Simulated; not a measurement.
# LiYO2: results and run times by method

The system is a crystal of composition LiYO2. A run at the G₀W₀@PBE level (4 atoms, 4×4×4 k mesh) needed 3.0 min, on 2 threads of an Arm Neoverse V1. Every run below took under five minutes.

Cell: 4 atoms, space group R-3m, edges of 5.370 Å, angles of 36.4°, 12.20 Å³ per atom. Single points, run with an electronic-structure code. Settings: plane waves to 420 eV with PAW; no spin polarisation. Hardware for each run: 2 threads of an Arm Neoverse V1.

| Method | k mesh | Gap (eV) | Wall time | Notes |
| --- | --- | --- | --- | --- |
| G₀W₀@HSE06 | 4×4×4 | 7.00 | 2.2 min | 183 empty bands; screening to 140 eV; contour deformation |
| G₀W₀@LDA | 4×4×4 | 6.35 | 54 s | 183 empty bands; screening to 140 eV; contour deformation |
| G₀W₀@PBE | 4×4×4 | 6.37 | 3.0 min | 337 empty bands; screening to 210 eV; contour deformation |
| G₀W₀@PBE | 6×6×6 | 6.16 | 2.8 min | 79 empty bands; screening to 80 eV; contour deformation |

No ratio to G₀W₀@HSE06 is drawn for G₀W₀@PBE (6×6×6 mesh), since the runs differ in settings. The 7.00 eV of G₀W₀@HSE06 is a quasiparticle gap; its starting point has 6.07 eV.

The G₀W₀@PBE (4×4×4 mesh) run was launched with `dft run input.yaml --threads 2 --pin off --max-ram 3686MiB --backend cpu --events-out ev --progress --plain --runs-dir out`.

Times are wall-clock times, each measured once on a shared host, where other jobs can slow it. The program was a development build of December 2026, and later builds may differ in speed. Gaps are read on the k mesh, which can miss the band edges. Results belong to these settings; their convergence is not shown here.
